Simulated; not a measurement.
# The cost of calculations on C2H5BO

C2H5BO has 9 atoms, and is taken here with a charge of −1 and with spin multiplicity 2. A run at the CCSD(T)/def2-SVP level (81 basis functions) took 17 s, on 1 thread of an Arm Neoverse V2. Every run below took under a minute.

Neighbour distances include: C–O 1.40 Å, B–O 1.50 Å, C–C 1.53 Å, B–C 1.65 Å. Single points, run with an electronic-structure code. Settings: def2-SVP (81 functions); unrestricted. Hardware for each run: 1 thread of an Arm Neoverse V2.

| Method | Energy (hartree) | Correlation energy (hartree) | Wall time | Notes |
| --- | --- | --- | --- | --- |
| PBE | −178.88017 | – | 2.9 s |  |
| SVWN5 | −177.55152 | – | 1.5 s |  |
| r²SCAN | −179.00594 | – | 5.4 s |  |
| HF | −177.98850 | – | 0.74 s |  |
| B3LYP | −179.11512 | – | 3.3 s |  |
| PBE0-D4 | −178.90665 | – | 2.9 s |  |
| ωB97M-V | −179.02169 | – | 11 s |  |
| B2PLYP | −178.91211 | – | 3.9 s | 4 frozen orbitals |
| MP2 | −178.53902 | −0.55052 | 0.91 s | 4 frozen orbitals |
| RPA@PBE | −178.85612 | −0.90031 | 4.2 s | 4 frozen orbitals |
| CCSD(T) | −178.59609 | −0.60759 | 17 s | 4 frozen orbitals |

No ratio to PBE is drawn for the higher levels, because of different settings or searches for a lower state. MP2 gives 91 % of the correlation energy of CCSD(T).

The CCSD(T) run was launched with `dft run input.yaml --threads 1 --pin off --max-ram 3480MiB --events-out events.jsonl --progress --plain --runs-dir runs`.

Each time is the wall time of a single run on a host shared with other jobs, which makes it rough. The program was a development build of December 2026, and later builds may differ in speed. Unless noted, its times include a search for a lower state from other starts. The results hold for the settings shown, and need not be converged.
